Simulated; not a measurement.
# Timings for CHNS: PBE, CCSD(T) and more

CHNS (SMILES [N]=C=[SH+]) has 4 atoms, and is taken here with a charge of +1 and with spin multiplicity 2. A run at the CCSD(T)/def2-QZVPP level (207 basis functions) needed 12 min, on 2 threads of an Intel Xeon at 2.5 GHz (Skylake/Cascade Lake).

Neighbour distances: C–S 1.64 Å, C–N 1.18 Å, S–H 1.37 Å. Single points, computed with an electronic-structure code. Settings: unrestricted. Hardware for each run: 2 threads of an Intel Xeon at 2.5 GHz (Skylake/Cascade Lake).

| Method | Basis | Energy (hartree) | Correlation energy (hartree) | Wall time | Notes |
| --- | --- | --- | --- | --- | --- |
| LDA | def2-TZVPP | −489.10537 | – | 4.5 s |  |
| PBE-D4 | def2-TZVPP | −491.00524 | – | 7.2 s |  |
| r²SCAN-D4 | def2-TZVPP | −491.19934 | – | 5.7 s |  |
| B3LYP-D4 | def2-TZVPP | −491.29833 | – | 3.8 s |  |
| PBE0-D4 | def2-SVP (51 functions) | −490.77796 | – | 2.1 s |  |
| ωB97M-V | def2-TZVPP | −491.22574 | – | 9.7 s |  |
| B2PLYP | def2-TZVPP | −491.07904 | – | 10 s | 7 frozen orbitals |
| CCSD(T) | def2-TZVPP | −490.61536 | −0.51683 | 26 s | 7 frozen orbitals |
| CCSD(T) | def2-QZVPP (207 functions) | −490.66074 | −0.54744 | 12 min | 7 frozen orbitals |

No ratio to PBE-D4/def2-TZVPP is drawn for the higher levels, because of different settings or searches for a lower state. ⟨S²⟩ of the unrestricted determinant reaches 1.05, against 0.75 for a pure spin state. The T1 diagnostic reaches 0.047, so coupled cluster is less dependable here than usual.

The CCSD(T)/def2-QZVPP run was launched with `dft run input.yaml --threads 2 --pin off --max-ram 5120MiB --backend cpu --events-out ev --progress --plain --runs-dir out`.

Times are wall-clock times, each measured once on a host shared with other jobs, which makes it rough. The program was a development build of December 2026, and later builds may differ in speed. Unless noted, its times include a search for a lower state from other starts. Results belong to these settings; their convergence is not shown here.
